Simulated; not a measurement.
# What PBEsol and r²SCAN cost for Ga13Al3As16

The system is a periodic cell of composition Ga13Al3As16. A run at the r²SCAN level (64 atoms, 1×1×1 shifted k mesh) needed 9.5 s, on one NVIDIA H100 GPU and 4 threads of an AMD EPYC 7R13 (Zen 3). Every run below took under ten seconds.

Cell: 64 atoms, edges of 11.326 Å, angles of 90°, 22.70 Å³ per atom. Single point with forces, populations, fields on a grid and analysis of states, run with an electronic-structure code. Settings: plane waves to 500 eV with PAW; a 1×1×1 shifted k mesh; no spin polarisation; symmetry off. r²SCAN took 9.5 s on one NVIDIA H100 GPU and 4 threads of an AMD EPYC 7R13 (Zen 3). Result: gap 1.91 eV, largest force 0.049 eV/Å.

Starting cell: 64 atoms, space group P1, edges of 11.325 Å, angles of 90°, 22.70 Å³ per atom. Relaxation of the atoms and part of the cell, run with an electronic-structure code. Further output: populations and fields on a grid. Settings: plane waves to 420 eV with PAW; a 1×1×1 shifted k mesh; no spin polarisation; symmetry off. PBEsol took 9.0 s on one NVIDIA H100 GPU and 4 threads of an AMD EPYC 7R13 (Zen 3). Result: relaxed volume 22.70 Å³/atom, gap 1.42 eV.

The r²SCAN run was launched with `dft run in.yaml --threads 4 --pin off --max-ram 38950MiB --runs-dir r --events-out ev --progress --plain --backend cuda --devices 0, --max-vram 37GiB`.

Times are wall-clock times, each measured once on a host shared with other jobs, which makes it rough. Other jobs may have used the GPU too. The program was a development build of December 2026, and later builds may differ in speed. Gaps are read on the k mesh, which can miss the band edges. The results hold for the settings shown, and need not be converged.
